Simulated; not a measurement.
# CH2NaO: results and run times by method

CH2NaO has 5 atoms, and is taken here with a charge of −1 and with spin multiplicity 3, which need not be its ground state. A run at the PBE0/def2-TZVPD level (130 basis functions) took 27 s, on 1 thread of an Intel Xeon at 2.5 GHz (Skylake/Cascade Lake). Every run below took under a minute.

Neighbour distances include: Na–O 2.36 Å, Na–C 2.39 Å, C–O 1.25 Å, Na–H 2.04 Å. Single point, run with an electronic-structure code. Settings: def2-TZVPD (130 functions); unrestricted. PBE0 took 27 s on 1 thread of an Intel Xeon at 2.5 GHz (Skylake/Cascade Lake). Result: energy −276.54467 hartree.

Another geometry was used too. Neighbour distances include: Na–O 2.09 Å, Na–C 2.30 Å, C–O 1.26 Å, Na–H 1.65 Å. Single point, run with an electronic-structure code. Settings: def2-SVPD (77 functions); unrestricted; no search from other starts. r²SCAN-D4 took 16 s on 1 thread of an Intel Xeon at 2.5 GHz (Skylake/Cascade Lake). Result: energy −276.48275 hartree.

A busy host probably lengthened the run of r²SCAN-D4.

The PBE0/def2-TZVPD run was launched with `dft run input.yaml --threads 1 --pin off --max-ram 2610MiB --events-out events.jsonl --progress --plain --runs-dir runs`.

Times are wall-clock times, each measured once on a host shared with other jobs, which makes it rough. The times of the program are those of a development build of December 2026. Unless noted, its times include a search for a lower state from other starts. The results hold for the settings shown, and need not be converged.
